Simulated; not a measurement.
# How long does r²SCAN take for BSiH3Br?

BSiH3Br (SMILES [SiH][BH2-]Br) has 6 atoms, and is taken here with a charge of −1 and with spin multiplicity 1. A run at the r²SCAN-D4/def2-SVPD level (109 basis functions) finished in 0.86 s, on 2 threads of an Intel Xeon 6975P-C (Granite Rapids). Every run below took under ten seconds.

Neighbour distances: B–Br 2.12 Å, B–Si 1.97 Å, Si–H 1.54 Å, B–H 1.22 Å. Single points, computed with an electronic-structure code. Each one ran with 2 threads of an Intel Xeon 6975P-C (Granite Rapids).
- r²SCAN-D4 (def2-SVPD, 109 functions; no search from other starts): 0.86 s; energy −2889.84591 hartree, HOMO–LUMO gap 1.36 eV
- HF (STO-3G, 35 functions): 0.10 s; energy −2856.24059 hartree

No cost ratio is given, since the runs differ in settings.

The r²SCAN-D4/def2-SVPD run was launched with `dft run input.yaml --threads 2 --pin off --max-ram 4350MiB --events-out events.jsonl --progress --plain --runs-dir runs`.

Each time is the wall time of a single run on a host shared with other jobs, which makes it rough. The program was a development build of December 2026, and later builds may differ in speed. Unless noted, its times include a search for a lower state from other starts. Results belong to these settings; their convergence is not shown here.
